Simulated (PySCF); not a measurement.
# C3N3Sm at 2 levels of theory: results, times and hardware

C3N3Sm has 7 atoms, and is taken here as neutral and with spin multiplicity 1. A run at the TPSS level (117 basis functions) took 15 s in PySCF, on 2 threads of an Arm Neoverse N1, building on an earlier run. Every run below took under a minute.

Neighbour distances: Sm–C 2.40 Å, C–N 1.17 Å. Single points with forces, computed with PySCF 2.14.0. Settings: Sm lcecp-1-SVP with ECP51, C def2-SVP, N def2-SVP (117 functions); density fitting; 5 f electrons in the core, outside the multiplicity; started from an earlier run. Hardware for each run: 2 threads of an Arm Neoverse N1.
- PBE: 10 s; energy −312.74340 hartree, HOMO–LUMO gap 3.60 eV
- TPSS: 15 s; energy −313.11688 hartree, HOMO–LUMO gap 3.96 eV

No cost ratio is given, because of a start from an earlier run.

The TPSS run was launched with `OMP_NUM_THREADS=2 python run.py`.

Times are wall-clock times, each measured once on a shared host, where other jobs can slow it. Results belong to these settings; their convergence is not shown here.
